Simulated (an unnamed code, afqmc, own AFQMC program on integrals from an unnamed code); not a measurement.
# C2H6Cl2Se2Zr: results and run times by method

C2H6Cl2Se2Zr has 13 atoms, and is taken here as neutral and with spin multiplicity 1. A run at the CCSD(T)/def2-TZVPP level (382 basis functions) finished in 16 s in the unnamed code, on one NVIDIA H100 GPU and 2 threads of an AMD EPYC 7R13 (Zen 3).

Neighbour distances: Zr–Se 2.53 to 2.54 Å, Zr–Cl 2.34 to 2.36 Å, C–Se 1.97 Å, C–H 1.10 Å. Single points, run with the unnamed code. Settings: core potential.

| Method | Basis | Energy (hartree) | Correlation energy (hartree) | Wall time | Hardware | Notes |
| --- | --- | --- | --- | --- | --- | --- |
| PBE | def2-TZVP (308 functions) | −5849.50994 | – | 3.5 s | 1 × NVIDIA H100 + 1 thread, AMD EPYC 7R13 (Zen 3) | unrestricted |
| r²SCAN | def2-TZVP (308 functions) | −5850.60364 | – | 4.8 s | 1 × NVIDIA H100 + 1 thread, AMD EPYC 7R13 (Zen 3) | unrestricted |
| HF | def2-SVP (189 functions) | −5843.75539 | – | 6.0 s | 1 × NVIDIA H100 + 2 threads, AMD EPYC 7R13 (Zen 3) | unrestricted |
| B3LYP | def2-TZVP (308 functions) | −5850.82221 | – | 3.8 s | 1 × NVIDIA H100 + 1 thread, AMD EPYC 7R13 (Zen 3) | unrestricted |
| PBE0 | def2-TZVP (308 functions) | −5849.72218 | – | 3.8 s | 1 × NVIDIA H100 + 1 thread, AMD EPYC 7R13 (Zen 3) | unrestricted |
| ωB97M-V | def2-TZVP (308 functions) | −5850.25204 | – | 8.0 s | 1 × NVIDIA H100 + 1 thread, AMD EPYC 7R13 (Zen 3) | unrestricted |
| B2PLYP | def2-TZVP (308 functions) | −5849.37132 | – | 4.5 s | 1 × NVIDIA H100 + 1 thread, AMD EPYC 7R13 (Zen 3) | 44 frozen orbitals; unrestricted |
| MP2 | def2-QZVPP (693 functions) | −5846.15616 | −1.26286 | 13 s | 1 × NVIDIA H100 + 2 threads, AMD EPYC 7R13 (Zen 3) | 44 frozen orbitals |
| CCSD(T) | def2-TZVPP (382 functions) | −5846.06638 | −1.30036 | 16 s | 1 × NVIDIA H100 + 2 threads, AMD EPYC 7R13 (Zen 3) | 44 frozen orbitals |

No ratio to PBE/def2-TZVP is drawn for the higher levels, because of different hardware or settings or searches for a lower state.

The geometry is the same as above. Single point, computed with afqmc (an in-house AFQMC program). Settings: def2-SVP (189 functions); 44 correlated electrons; integrals made beforehand. AFQMC/HF (phaseless, with the HF trial state; statistical error 3.25 millihartree) result: energy −5844.77658 hartree.

The CCSD(T)/def2-TZVPP run was launched with `dft run in.yaml --threads 2 --pin off --events-out ev --progress --plain --max-ram 34560MiB --backend cuda --devices 0, --max-vram 37GiB`.

Times are wall-clock times, each measured once on a shared host, where other jobs can slow it. Other jobs may have used the GPU too. The times of the unnamed code are those of a development build of December 2026. Unless noted, its times include a search for a lower state from other starts. The results hold for the settings shown, and need not be converged.
